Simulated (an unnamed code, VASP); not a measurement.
# La8ScGa7O23: results and run times by method

The system is a supercell of composition La8ScGa7O23 with a charge of −1 per cell. A run at the HSE06 level (39 atoms, 1×1×1 shifted k mesh) finished in 3.0 min in the unnamed code, on 8 threads of an Intel Xeon Platinum 8488C (Sapphire Rapids).

Cell: 39 atoms, edges of 7.729 Å, angles of 90°, 11.84 Å³ per atom. Single point with forces, populations and analysis of states, run with the unnamed code. Settings: plane waves to 420 eV with PAW; a 1×1×1 shifted k mesh; spin-polarised; symmetry off. HSE06 took 3.0 min on 8 threads of an Intel Xeon Platinum 8488C (Sapphire Rapids). Result: gap 1.18 eV, largest force 0.245 eV/Å, net moment 1.00 μB.

The cell is the same as above. Single point with forces, stress and populations, computed with VASP 6.6.1. Settings: plane waves to 520 eV with PAW (Ga_d, La, O, Sc_sv); a 1×1×1 shifted k mesh; spin-polarised; symmetry off. PBEsol result: largest force 0.061 eV/Å, net moment 0.82 μB.

The HSE06 run was launched with `dft run in.yaml --threads 8 --pin off --max-ram 13300MiB --runs-dir r --events-out ev --progress --plain`.

Times are wall-clock times, each measured once on a shared host, where other jobs can slow it. The unnamed code was a development build of December 2026, and later builds may differ in speed. With spin, its times can include a search for a lower state. Gaps lie between the cell's highest filled and lowest empty level on the k mesh. The 1×1×1 mesh is coarse, and a denser one would cost more. Results belong to these settings; their convergence is not shown here.
